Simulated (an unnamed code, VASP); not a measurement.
# What PBE and HSE06 cost for CaICl

The system is a slab of composition CaICl. A run at the HSE06 level (3 atoms, 6×6×1 k mesh) needed 6.8 min in the unnamed code, on 4 threads of an Intel Xeon at 2.5 GHz (Skylake/Cascade Lake).

Cell: 3 atoms, edges of 4.145, 4.145 and 31.212 Å, angles of 90°, 90° and 120°. Single points with forces, stress and bands on a path, computed with the unnamed code. Settings: no spin polarisation. Hardware for each run: 4 threads of an Intel Xeon at 2.5 GHz (Skylake/Cascade Lake).

| Method | Basis | k mesh | Gap (eV) | Largest force (eV/Å) | Wall time |
| --- | --- | --- | --- | --- | --- |
| PBE | PAW, 420 eV | 12×12×1 | 3.06 | 0.052 | 18 s |
| r²SCAN | PAW, 500 eV | 12×12×1 | 3.42 | 0.001 | 30 s |
| HSE06 | PAW, 420 eV | 6×6×1 | 4.06 | 0.028 | 6.8 min |
| PBE0 | PAW, 420 eV | 6×6×1 | 4.77 | 0.028 | 6.5 min |

No ratio to PBE is drawn for r²SCAN, HSE06 or PBE0, since the runs differ in settings.

The cell is the same as above. Single points with forces and stress, computed with VASP 6.6.1. Settings: no spin polarisation. Each one ran with 1 MPI rank on an Intel Xeon.

| Method | Basis | k mesh | Gap (eV) | Largest force (eV/Å) | Notes |
| --- | --- | --- | --- | --- | --- |
| PBE | PAW (Ca_sv, Cl, I), 400 eV | 12×12×1 | 3.06 | 0.069 | also fields on a grid |
| r²SCAN | PAW (Ca_sv, Cl, I), 440 eV | 12×12×1 | 3.42 | 0.027 |  |
| HSE06 | PAW (Ca_sv, Cl, I), 400 eV | 6×6×1 | 4.08 | 0.013 |  |

Another structure of this composition, at the start: 3 atoms, edges of 4.163, 4.163 and 31.212 Å, angles of 90°, 90° and 120°. Relaxations of the atoms and part of the cell, computed with the unnamed code. Settings: a 6×6×1 k mesh; no spin polarisation. Hardware for each run: 4 threads of an Intel Xeon at 2.5 GHz (Skylake/Cascade Lake).

| Method | Basis | Gap (eV) | Wall time |
| --- | --- | --- | --- |
| LDA | PAW, 420 eV | 2.67 | 24 s |
| r²SCAN | PAW, 500 eV | 3.42 | 69 s |

No cost ratio is given, since the runs differ in settings.

The HSE06 (unnamed code) run was launched with `dft run input.yaml --threads 4 --pin off --max-ram 5529MiB --backend cpu --events-out ev --progress --plain --runs-dir out`.

Times are wall-clock times, each measured once on a shared host, where other jobs can slow it. The unnamed code was a development build of December 2026, and later builds may differ in speed. Gaps lie between the cell's highest filled and lowest empty level on the k mesh. The results hold for the settings shown, and need not be converged.
